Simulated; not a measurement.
# What PBE and CCSD(T) cost for CH6Cl2Si

CH6Cl2Si has 10 atoms, and is taken here as neutral and with spin multiplicity 1. A run at the CCSD(T)/def2-TZVPP level (241 basis functions) took 78 s, on 4 threads of an Arm Neoverse V2. Every run below took under five minutes.

Neighbour distances include: Si–Cl 2.08 Å, Si–C 1.85 Å, Cl–H 1.29 Å, Si–H 1.48 Å. No bond of normal length joins CH5ClSi and HCl, which come within 2.40 Å. The geometry need not be a minimum. Single points, computed with an electronic-structure code. Each one ran with 4 threads of an Arm Neoverse V2.

| Method | Basis | Energy (hartree) | Correlation energy (hartree) | HOMO–LUMO gap (eV) | Wall time | Notes |
| --- | --- | --- | --- | --- | --- | --- |
| LDA | def2-TZVPP (241 functions) | −1247.16881 | – | – | 1.0 s |  |
| PBE-D4 | def2-TZVPP (241 functions) | −1251.13936 | – | – | 1.4 s |  |
| B97M-V | def2-TZVPP (241 functions) | −1251.41647 | – | – | 7.0 s |  |
| r²SCAN-D4 | def2-TZVPP (241 functions) | −1251.61342 | – | – | 3.2 s |  |
| HF | STO-3G (38 functions) | −1235.71138 | – | – | 0.10 s |  |
| B3LYP-D4 | def2-TZVPP (241 functions) | −1251.79821 | – | – | 2.1 s |  |
| PBE0-D4 | def2-TZVPP (241 functions) | −1251.25433 | – | 9.15 | 2.6 s |  |
| ωB97M-V | def2-TZVPP (241 functions) | −1251.62320 | – | – | 6.5 s |  |
| PBE-QIDH | def2-TZVPP (241 functions) | −1250.99462 | – | – | 3.9 s | 16 frozen orbitals |
| MP2 | def2-QZVPP (447 functions) | −1250.21686 | −0.76681 | – | 15 s | 16 frozen orbitals |
| RPA@PBE | def2-TZVPP (241 functions) | −1250.58605 | −1.22165 | – | 3.4 s | 16 frozen orbitals |
| CCSD(T) | def2-TZVPP (241 functions) | −1250.21400 | −0.80082 | – | 78 s | 16 frozen orbitals |

On like hardware and at like settings, PBE-QIDH/def2-TZVPP took about 2.7 times as long as PBE-D4/def2-TZVPP, RPA@PBE/def2-TZVPP about 2.3 times and CCSD(T)/def2-TZVPP about 53 times. No ratio to PBE-D4/def2-TZVPP is drawn for MP2/def2-QZVPP, since the runs differ in settings.

The CCSD(T)/def2-TZVPP run was launched with `dft run in.yaml --threads 4 --pin off --events-out ev --progress --plain --max-ram 9574MiB`.

Each time is the wall time of a single run on a shared host, where other jobs can slow it. The times of the program are those of a development build of December 2026. Unless noted, its times include a search for a lower state from other starts. Results belong to these settings; their convergence is not shown here.
